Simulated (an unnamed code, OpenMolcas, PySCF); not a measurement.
SiSe: results and run times by method

SiSe has 2 atoms, and is taken here with a charge of −1 and with spin multiplicity 2. A run at the CCSD(T)/aug-cc-pVTZ level (109 basis functions) needed 47 s in the unnamed code, on 1 thread of an Arm Neoverse V1.

Neighbour distances: Si–Se 2.06 Å. Single points, computed with the unnamed code. Settings: unrestricted. Each run used 1 thread of an Arm Neoverse V1.

Method    Basis                        Energy (hartree)  Correlation energy (hartree)  Wall time  Notes
BLYP      aug-cc-pVTZ (109 functions)  −2691.17570       –                             33 s
PBE       aug-cc-pVTZ (109 functions)  −2690.63024       –                             30 s
r²SCAN    aug-cc-pVTZ (109 functions)  −2691.09759       –                             73 s
HF        aug-cc-pVTZ (109 functions)  −2688.85827       –                             12 s
B3LYP     aug-cc-pVTZ (109 functions)  −2691.19085       –                             44 s
PBE0      aug-cc-pVTZ (109 functions)  −2690.73042       –                             23 s
ωB97M-V   aug-cc-pVTZ (109 functions)  −2690.98268       –                             2.1 min
B2PLYP    aug-cc-pVTZ (109 functions)  −2690.62487       –                             21 s       14 frozen orbitals
MP2       aug-cc-pVTZ (109 functions)  −2689.17470       −0.31643                      12 s       14 frozen orbitals
RPA@PBE   aug-cc-pVTZ (109 functions)  −2689.35897       −0.52876                      41 s       14 frozen orbitals
CCSD(T)   aug-cc-pVTZ (109 functions)  −2689.21138       −0.35312                      47 s       14 frozen orbitals
CCSDT     STO-3G (27 functions)        −2659.01114       −0.04656                      1.6 s      14 frozen orbitals
CCSDT(Q)  STO-3G (27 functions)        −2659.01112       −0.04654                      4.5 s      14 frozen orbitals
full CI   STO-3G (27 functions)        −2659.01099       –                             0.77 s     14 frozen orbitals

No ratio to PBE/aug-cc-pVTZ is drawn for the higher levels, because of different settings or searches for a lower state. The highest filled level lies above zero in at least one run, where the extra charge is then held only by the finite basis. MP2/aug-cc-pVTZ gives 90 % of the correlation energy of CCSD(T)/aug-cc-pVTZ.

The geometry is the same as above. Single points, run with PySCF 2.14.0. Settings: aug-cc-pVTZ (109 functions); unrestricted.

Method   Energy (hartree)  Correlation energy (hartree)  Hardware                   Notes
PBE      −2690.63024       –                             1 thread, Arm Neoverse V2
r²SCAN   −2691.09758       –                             1 thread, Arm Neoverse V2
PBE0     −2690.73042       –                             1 thread, Arm Neoverse V2
B2PLYP   −2690.62487       –                             1 thread, Arm Neoverse V1  14 frozen orbitals
CCSD(T)  −2689.21138       −0.35312                      1 thread, Arm Neoverse V2  14 frozen orbitals

The highest filled level lies above zero in at least one run, where the extra charge is then held only by the finite basis.

The geometry is the same as above. Single points, run with OpenMolcas 26.06. Settings: aug-cc-pVTZ (109 functions); unrestricted. Each run used 1 thread of an Arm Neoverse V1.

Method  Energy (hartree)
PBE     −2690.63024
r²SCAN  −2691.09745
HF      −2688.85827
PBE0    −2690.73042

The highest filled level lies above zero in at least one run, where the extra charge is then held only by the finite basis.

The CCSD(T)/aug-cc-pVTZ (unnamed code) run was launched with:
    dft run job.yaml --threads 1 --pin off --max-ram 3480MiB --events-out events.jsonl --progress --plain --runs-dir runs

Each time is the wall time of a single run on a host shared with other jobs, which makes it rough. The times of the unnamed code are those of a development build of December 2026. Unless noted, its times include a search for a lower state from other starts. Results belong to these settings; their convergence is not shown here.
